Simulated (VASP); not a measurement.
What PBE and HSE06 cost for UAs

The system is a crystal of composition UAs. A run at the HSE06 level (2 atoms, 6×6×6 k mesh) needed 1.7 h in VASP, with 1 MPI rank on an Intel Xeon 6975P-C (Granite Rapids).

Cell: 2 atoms, space group Fm-3m, edges of 4.077 Å, angles of 60°, 23.96 Å³ per atom. Single points, run with VASP 6.6.1.

Method  Basis                k mesh    Gap (eV)  Pressure (GPa)  Net moment (μB)  Wall time  Hardware                                                Notes
PBE     PAW (As, U), 500 eV  10×10×10  none      −4.0            –                27 s       1 MPI rank, AMD EPYC 9R14 (Zen 4)                       no spin polarisation
HSE06   PAW (As, U), 450 eV  6×6×6     none      8.2             2.69             1.7 h      1 MPI rank, Intel Xeon 6975P-C (Granite Rapids)         spin-polarised; also populations and fields on a grid
PBE0    PAW (As, U), 450 eV  6×6×6     none      8.4             2.69             2.1 h      1 MPI rank, Intel Xeon Platinum 8559C (Emerald Rapids)  spin-polarised; also populations and fields on a grid

No ratio to PBE is drawn for HSE06 or PBE0, since the runs differ in hardware and settings. The times of HSE06 and PBE0 include a first step with PBE, which took 16 s and 20 s.

Starting cell: 2 atoms, space group Fm-3m, edges of 4.077 Å, angles of 60°, 23.96 Å³ per atom. Relaxation of cell and atoms, computed with VASP 6.6.1. Further output: populations. Settings: plane waves to 600 eV with PAW (As, U); an 8×8×8 k mesh; spin-polarised. SCAN took 7.9 min with 1 MPI rank on an Intel Xeon 6975P-C (Granite Rapids). Result: relaxed volume 23.51 Å³/atom, no gap, net moment 2.67 μB.

Each step of the HSE06 run was launched with:
    mpirun -np 1 vasp_std > vasp.out

Each time is the wall time of a single run on a host shared with other jobs, which makes it rough. Some runs may not have reached the lowest state. The results hold for the settings shown, and need not be converged.
